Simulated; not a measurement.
# The cost of calculations on TiPNH5ClF2

TiPNH5ClF2 has 11 atoms, and is taken here as neutral and with spin multiplicity 1. A geometry optimisation at the BHLYP-D4/def2-SVP level (134 basis functions) finished in 70 s, on 4 threads of an Arm Neoverse V2. Every run below took under five minutes.

Neighbour distances at the start include: Ti–Cl 2.19 Å, Ti–F 1.71 to 1.73 Å, Ti–N 1.97 Å, P–H 1.41 to 1.42 Å. No bond of normal length joins TiNH2ClF2 and PH3, which come within 2.08 Å. Geometry optimisation, run with an electronic-structure code. Settings: def2-SVP (134 functions). BHLYP-D4 took 70 s on 4 threads of an Arm Neoverse V2. Result: energy −1907.98618 hartree, dipole 3.24 D.

Neighbour distances at the start include: Ti–Cl 2.33 Å, Ti–F 1.75 Å, Ti–N 1.85 Å, P–H 1.43 to 1.44 Å. No bond of normal length joins TiNH2ClF2 and PH3, which come within 2.57 Å. Geometry optimisation, computed with an electronic-structure code. Settings: def2-SVP (134 functions). PBE-D4 took 25 s on 4 threads of an Arm Neoverse V2. Result: energy −1907.33944 hartree, dipole 3.43 D.

The BHLYP-D4 run was launched with `dft run input.yaml --threads 4 --pin off --max-ram 5120MiB --backend cpu --events-out ev --progress --plain --runs-dir out`.

Each time is the wall time of a single run on a host shared with other jobs, which makes it rough. The program was a development build of December 2026, and later builds may differ in speed. Unless noted, its times include a search for a lower state from other starts. The results hold for the settings shown, and need not be converged.
